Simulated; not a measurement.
What LDA and CCSD(T) cost for AlGeSiH6F

AlGeSiH6F (SMILES F[SiH]([AlH2])[GeH3]) has 10 atoms, and is taken here as neutral and with spin multiplicity 1. A run at the CCSD(T)/def2-TZVPP level (247 basis functions) took 2.3 min, on 4 threads of an Intel Xeon Platinum 8488C (Sapphire Rapids). Every run below took under five minutes.

Neighbour distances include: Ge–Si 2.39 Å, Al–Si 2.46 Å, Si–F 1.62 Å, Ge–H 1.54 Å. Single points, computed with an electronic-structure code. Hardware for each run: 4 threads of an Intel Xeon Platinum 8488C (Sapphire Rapids).

Method        Basis                       Energy (hartree)  Correlation energy (hartree)  HOMO–LUMO gap (eV)  Dipole (D)  Wall time  Notes
LDA           def2-TZVPP (247 functions)  −2706.40881       –                             3.11                –           1.9 s
revPBE-D4     def2-TZVPP (247 functions)  −2712.17991       –                             3.31                –           2.4 s
B97M-V        def2-TZVPP (247 functions)  −2711.92401       –                             3.59                –           9.0 s
r²SCAN-D4     def2-TZVPP (247 functions)  −2712.36626       –                             3.72                1.08        4.7 s      also forces
CAM-B3LYP-D4  def2-TZVPP (247 functions)  −2712.58529       –                             7.20                –           4.9 s
HSE06-D4      def2-TZVPP (247 functions)  −2711.86139       –                             4.28                –           4.5 s
PBE0-D4       def2-TZVPP (247 functions)  −2711.87873       –                             5.04                –           4.5 s
PBE-QIDH      def2-TZVPP (247 functions)  −2711.35898       –                             –                   –           8.0 s      20 frozen orbitals
MP2           def2-QZVPP (466 functions)  −2710.33277       −1.01681                      –                   –           34 s       20 frozen orbitals
RPA@PBE       def2-TZVPP (247 functions)  −2710.39447       −1.21667                      –                   –           6.0 s      20 frozen orbitals
CCSD(T)       def2-TZVPP (247 functions)  −2710.03603       −0.78339                      –                   –           2.3 min    20 frozen orbitals

On like hardware and at like settings, PBE-QIDH/def2-TZVPP took about 4.3 times as long as LDA/def2-TZVPP, RPA@PBE/def2-TZVPP about 3.2 times and CCSD(T)/def2-TZVPP about 74 times. No ratio to LDA/def2-TZVPP is drawn for r²SCAN-D4/def2-TZVPP or MP2/def2-QZVPP, since the runs differ in settings.

The CCSD(T)/def2-TZVPP run was launched with:
    dft run in.yaml --threads 4 --pin off --events-out ev --progress --plain --max-ram 10444MiB

Each time is the wall time of a single run on a host shared with other jobs, which makes it rough. The times of the program are those of a development build of December 2026. Unless noted, its times include a search for a lower state from other starts. Results belong to these settings; their convergence is not shown here.
